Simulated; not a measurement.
# Timings for Si24O48F: PBE, HSE06 and more

The system is a supercell of composition Si24O48F. A run at the HSE06 level (73 atoms, 1×1×1 shifted k mesh) took 16 min, on 7 threads of an Arm Neoverse V2.

Cell: 73 atoms, edges of 9.902, 9.902 and 10.886 Å, angles of 90°, 90° and 120°, 12.66 Å³ per atom. Single points with forces, populations and analysis of states, run with an electronic-structure code. Settings: a 1×1×1 shifted k mesh; spin-polarised; symmetry off.

| Method | Basis | Gap (eV) | Largest force (eV/Å) | Net moment (μB) | Wall time | Hardware |
| --- | --- | --- | --- | --- | --- | --- |
| LDA | PAW, 420 eV | 0.60 | 0.260 | 1.00 | 5.0 s | 1 × NVIDIA H100 + 4 threads, AMD EPYC 7R13 (Zen 3) |
| PBE | PAW, 420 eV | 0.76 | 0.153 | 1.00 | 4.5 s | 1 × NVIDIA H100 + 4 threads, AMD EPYC 7R13 (Zen 3) |
| r²SCAN | PAW, 500 eV | 1.25 | 0.326 | 1.00 | 9.9 s | 1 × NVIDIA H100 + 4 threads, AMD EPYC 7R13 (Zen 3) |
| HSE06 | PAW, 420 eV | 2.70 | 0.528 | 1.00 | 16 min | 7 threads, Arm Neoverse V2 |
| PBE0 | PAW, 420 eV | 3.48 | 0.543 | 1.00 | 38 s | 1 × NVIDIA H100 + 4 threads, AMD EPYC 7R13 (Zen 3) |

No ratio to PBE is drawn for r²SCAN, HSE06 or PBE0, because of different hardware or settings or searches for a lower state. The gap is 1.94 eV wider with HSE06 than with PBE.

The HSE06 run was launched with `dft run in.yaml --threads 7 --pin off --max-ram 13300MiB --runs-dir r --events-out ev --progress --plain`.

Each time is the wall time of a single run on a host shared with other jobs, which makes it rough. Other jobs may have used the GPU too. The times of the program are those of a development build of December 2026. With spin, its times can include a search for a lower state. Gaps lie between the cell's highest filled and lowest empty level on the k mesh. The 1×1×1 mesh is coarse, and a denser one would cost more. The results hold for the settings shown, and need not be converged.
